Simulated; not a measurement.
# How long does CCSD(T) take for C3H11NSn?

C3H11NSn has 16 atoms, and is taken here with a charge of +1 and with spin multiplicity 2. A run at the CCSD(T)/def2-SVP level (137 basis functions) needed 2.9 min, on 4 threads of an Intel Xeon at 2.5 GHz, building on an earlier run.

Neighbour distances include: Sn–N 2.05 Å, C–N 1.45 Å, C–C 1.53 Å, Sn–H 1.71 to 1.73 Å. Single points, run with an electronic-structure code. Settings: unrestricted; no search from other starts; core potential. Each one ran with 4 threads of an Intel Xeon at 2.5 GHz.

| Method | Basis | Energy (hartree) | Correlation energy (hartree) | Wall time | Notes |
| --- | --- | --- | --- | --- | --- |
| PBE-D4 | def2-TZVP (240 functions) | −389.49495 | – | 9.0 s | started from an earlier run |
| PBE0-D4 | def2-TZVP (240 functions) | −389.53099 | – | 15 s |  |
| r²SCANh-D4 | def2-TZVP (240 functions) | −389.68989 | – | 19 s | started from an earlier run |
| CCSD(T) | def2-SVP (137 functions) | −388.17495 | −0.78936 | 2.9 min | 8 frozen orbitals; started from an earlier run |

No ratio to PBE-D4/def2-TZVP is drawn for PBE0-D4/def2-TZVP, r²SCANh-D4/def2-TZVP or CCSD(T)/def2-SVP, because of different settings or a start from an earlier run.

The CCSD(T)/def2-SVP run was launched with `dft run in.yaml --threads 4 --pin off --events-out ev --progress --plain --max-ram 4787MiB`.

Each time is the wall time of a single run on a host shared with other jobs, which makes it rough. The times of the program are those of a development build of December 2026. The results hold for the settings shown, and need not be converged.
